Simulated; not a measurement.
How long does PBE0 take for C39H27F3O?

C39H27F3O has 70 atoms, and is taken here with a charge of +1 and with spin multiplicity 2. A run at the PBE0-D4/def2-SVP level (737 basis functions) took 16 s, on one NVIDIA H100 GPU and 2 threads of an AMD EPYC 7R13 (Zen 3). Every run below took under a minute.

Neighbour distances: C–F 1.32 to 1.35 Å, C–O 1.36 to 1.41 Å, C–C 1.36 to 1.48 Å, C–H 1.10 to 1.11 Å. Single points, run with an electronic-structure code. Settings: def2-SVP (737 functions); unrestricted; no search from other starts; density fitting. Each run used one NVIDIA H100 GPU and 2 threads of an AMD EPYC 7R13 (Zen 3).

Method      Energy (hartree)  Wall time  Notes
PBE-D4      −1873.42335       14 s       started from an earlier run
PBE0-D4     −1873.52085       16 s
r²SCANh-D4  −1874.46460       19 s       started from an earlier run

No ratio to PBE-D4 is drawn for PBE0-D4 or r²SCANh-D4, because of different settings or a start from an earlier run.

The PBE0-D4 run was launched with:
    dft run in.yaml --threads 2 --pin off --events-out ev --progress --plain --max-ram 32768MiB --backend cuda --devices 0, --max-vram 18GiB

Each time is the wall time of a single run on a shared host, where other jobs can slow it. Other jobs may have used the GPU too. The program was a development build of December 2026, and later builds may differ in speed. The results hold for the settings shown, and need not be converged.
